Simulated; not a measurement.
# ScAlN2 at 3 levels of theory: results, times and hardware

The system is a periodic cell of composition ScAlN2. A relaxation of cell and atoms at the r²SCAN level (16 atoms, 4×4×4 k mesh) took 37 s, on 8 threads of an Intel Xeon 6975P-C (Granite Rapids). Every run below took under a minute.

Starting cell: 16 atoms, space group P1, edges of 6.126, 6.126 and 6.662 Å, angles of 105.8°, 105.8° and 114.1°, 12.35 Å³ per atom. Relaxations of cell and atoms, run with an electronic-structure code. Settings: a 4×4×4 k mesh; no spin polarisation.

| Method | Basis | Relaxed volume (Å³/atom) | Gap (eV) | Wall time | Hardware |
| --- | --- | --- | --- | --- | --- |
| LDA | PAW (an earlier set), 420 eV | 11.17 | 1.29 | 54 s | 8 threads, Intel Xeon Platinum 8259CL (Cascade Lake) |
| PBE | PAW (an earlier set), 420 eV | 12.20 | 2.60 | 39 s | 8 threads, Intel Xeon Platinum 8259CL (Cascade Lake) |
| r²SCAN | PAW (an earlier set), 500 eV | 11.94 | 2.68 | 37 s | 8 threads, Intel Xeon 6975P-C (Granite Rapids) |

No ratio to PBE is drawn for r²SCAN, since the runs differ in hardware and settings.

The r²SCAN run was launched with `dft run input.yaml --threads 8 --pin off --max-ram 22528MiB --backend cpu --events-out ev --progress --plain --runs-dir out`.

Each time is the wall time of a single run on a host shared with other jobs, which makes it rough. The times of the program are those of a development build of December 2026. Gaps are read on the k mesh, which can miss the band edges. The results hold for the settings shown, and need not be converged.
